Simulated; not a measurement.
# The cost of calculations on C2HF2Na

C2HF2Na has 6 atoms, and is taken here as neutral and with spin multiplicity 1. A run at the r²SCAN-D4/def2-SVP level (76 basis functions) took 1.2 s, on 2 threads of an Arm Neoverse V1. Every run below took under ten seconds.

Neighbour distances: Na–F 1.75 Å, C–F 1.29 Å, C–C 1.19 Å, C–H 1.05 Å. No bond of normal length joins C2HF and NaF, which come within 2.26 Å. Single points, computed with an electronic-structure code. Hardware for each run: 2 threads of an Arm Neoverse V1.

| Method | Basis | Energy (hartree) | Wall time | Notes |
| --- | --- | --- | --- | --- |
| r²SCAN-D4 | def2-SVP (76 functions) | −438.27689 | 1.2 s | no search from other starts |
| HF | STO-3G (30 functions) | −431.14326 | 0.10 s |  |

No ratio is drawn from the two times, since the runs differ in settings.

The r²SCAN-D4/def2-SVP run was launched with `dft run input.yaml --threads 2 --pin off --max-ram 4350MiB --events-out events.jsonl --progress --plain --runs-dir runs`.

Each time is the wall time of a single run on a host shared with other jobs, which makes it rough. The times of the program are those of a development build of December 2026. Unless noted, its times include a search for a lower state from other starts. Results belong to these settings; their convergence is not shown here.
